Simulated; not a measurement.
# The cost of calculations on C2H8BClSi

C2H8BClSi (SMILES CBC([SiH3])Cl) has 13 atoms, and is taken here as neutral and with spin multiplicity 1. A run at the CCSD(T)/def2-TZVPP level (289 basis functions) finished in 3.7 min, on 4 threads of an Arm Neoverse V2.

Neighbour distances include: C–Cl 1.79 Å, Si–C 1.90 Å, B–C 1.55 to 1.56 Å, Si–H 1.48 to 1.49 Å. Single points, computed with an electronic-structure code. Hardware for each run: 4 threads of an Arm Neoverse V2.

| Method | Basis | Energy (hartree) | Correlation energy (hartree) | HOMO–LUMO gap (eV) | Dipole (D) | Wall time | Notes |
| --- | --- | --- | --- | --- | --- | --- | --- |
| PBE-D4 | def2-TZVPP (289 functions) | −855.12841 | – | 4.31 | 2.00 | 2.9 s | also forces |
| r²SCAN-D4 | def2-TZVPP (289 functions) | −855.49824 | – | 4.91 | 2.12 | 6.5 s | also forces |
| B3LYP-D4 | def2-TZVPP (289 functions) | −855.69011 | – | 6.14 | 2.05 | 6.5 s | also forces |
| PBE0-D4 | def2-TZVPP (289 functions) | −855.21945 | – | 6.58 | – | 3.7 s |  |
| ωB97X-V | def2-TZVPP (289 functions) | −855.48415 | – | 11.13 | – | 10 s |  |
| B2PLYP | def2-TZVPP (289 functions) | −855.26368 | – | – | – | 6.5 s | 13 frozen orbitals |
| MP2 | def2-QZVPP (551 functions) | −854.41991 | −0.82521 | – | – | 31 s | 13 frozen orbitals |
| CCSD(T) | def2-TZVPP (289 functions) | −854.43815 | −0.87018 | – | – | 3.7 min | 13 frozen orbitals |

At the same numerical settings on the same kind of machine, r²SCAN-D4/def2-TZVPP took about 2.3 times as long as PBE-D4/def2-TZVPP, and B3LYP-D4/def2-TZVPP about 2.3 times. No ratio to PBE-D4/def2-TZVPP is drawn for the other higher levels, since the runs differ in settings.

The CCSD(T)/def2-TZVPP run was launched with `dft run in.yaml --threads 4 --pin off --events-out ev --progress --plain --max-ram 10444MiB`.

Each time is the wall time of a single run on a host shared with other jobs, which makes it rough. The program was a development build of December 2026, and later builds may differ in speed. Unless noted, its times include a search for a lower state from other starts. Results belong to these settings; their convergence is not shown here.
